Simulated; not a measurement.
What ωB97 and B3LYP5 cost for C2H5GaSi

C2H5GaSi has 9 atoms, and is taken here with a charge of −1 and with spin multiplicity 2. A run at the B3LYP5/cc-pVTZ-DK level (207 basis functions) finished in 10 s, on 2 threads of an Arm Neoverse V1. Every run below took under a minute.

Neighbour distances include: Ga–Si 2.42 Å, Si–C 1.83 Å, C–C 1.21 Å, Ga–H 1.57 Å. Single points, computed with an electronic-structure code. Settings: unrestricted. Each one ran with 2 threads of an Arm Neoverse V1.

Method  Basis                       Energy (hartree)  Wall time  Notes
B3LYP5  cc-pVTZ-DK (207 functions)  −2313.04384       10 s
ωB97    6-31G* (88 functions)       −2293.31184       42 s       also forces

No cost ratio is given, since the runs differ in settings.

The B3LYP5/cc-pVTZ-DK run was launched with:
    dft run in.yaml --threads 2 --pin off --events-out ev --progress --plain --max-ram 4352MiB

Times are wall-clock times, each measured once on a shared host, where other jobs can slow it. The program was a development build of December 2026, and later builds may differ in speed. Unless noted, its times include a search for a lower state from other starts. Results belong to these settings; their convergence is not shown here.
